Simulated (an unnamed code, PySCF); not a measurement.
# C3H12GaP: results and run times by method

C3H12GaP has 17 atoms, and is taken here as neutral and with spin multiplicity 1.

Neighbour distances: Ga–P 2.63 Å, Ga–C 1.99 Å, P–H 1.42 Å, C–H 1.10 Å. Single points, run with the unnamed code. Settings: def2-TZVPP. Each run used one NVIDIA H100 GPU and 4 threads of an AMD EPYC 7R13 (Zen 3).

| Method | Energy (hartree) | Dipole (D) | Wall time | Notes |
| --- | --- | --- | --- | --- |
| LDA | −2382.31798 | 3.00 | 2.5 s | also forces |
| PBE-D4 | −2387.17873 | 2.98 | 2.1 s | also forces |
| B97M-V | −2387.34799 | 3.01 | 3.6 s | also forces |
| r²SCAN-D4 | −2387.69190 | 3.11 | 2.5 s | also forces |
| B3LYP-D4 | −2387.91154 | 3.05 | 2.1 s | also forces |
| PBE0-D4 | −2387.27688 | 3.13 | 2.5 s | also forces |
| ωB97M-V | −2387.58268 | 3.05 | 4.3 s | also forces |
| B2PLYP | −2387.18881 | – | 2.9 s |  |
| MP2 | −2385.58854 | – | 1.9 s |  |
| CCSD(T) | −2385.69282 | – | 9.3 s |  |

No ratio to PBE-D4 is drawn for the higher levels, because of different settings or a GPU on a shared host.

Another geometry was used too. Neighbour distances: Ga–P 2.65 Å, Ga–C 1.99 Å, P–H 1.41 Å, C–H 1.09 Å. Single points, computed with the unnamed code. Settings: def2-TZVPP. Each run used 8 threads of an Intel Xeon at 2.5 GHz.

| Method | Energy (hartree) | Correlation energy (hartree) | HOMO–LUMO gap (eV) | Wall time | Notes |
| --- | --- | --- | --- | --- | --- |
| LDA | −2382.31664 | – | 4.87 | 3.9 s |  |
| RPA@PBE | −2386.19651 | −1.64212 | – | 11 s | 17 frozen orbitals |

With matching settings and hardware, RPA@PBE took about 2.8 times as long as LDA.

Neighbour distances: Ga–P 2.63 Å, Ga–C 1.99 Å, P–H 1.42 Å, C–H 1.10 Å. Single points, run with PySCF 2.14.0. Settings: def2-TZVPP (351 functions); density fitting. Hardware for each run: 4 threads of an Intel Xeon 6975P-C (Granite Rapids).

| Method | Energy (hartree) | HOMO–LUMO gap (eV) | Dipole (D) | Notes |
| --- | --- | --- | --- | --- |
| PBE-D4 | −2387.17889 | 4.93 | 2.98 |  |
| r²SCAN-D4 | −2387.69194 | 5.42 | 3.11 |  |
| ωB97M-V | −2387.58281 | 11.07 | 3.05 |  |
| PBE-QIDH | −2386.76981 | – | – | 22 frozen orbitals |

The PBE-QIDH run was launched with `python input.py`.

Times are wall-clock times, each measured once on a shared host, where other jobs can slow it. Other jobs may have used the GPU too. The times of the unnamed code are those of a development build of December 2026. Unless noted, its times include a search for a lower state from other starts. Results belong to these settings; their convergence is not shown here.
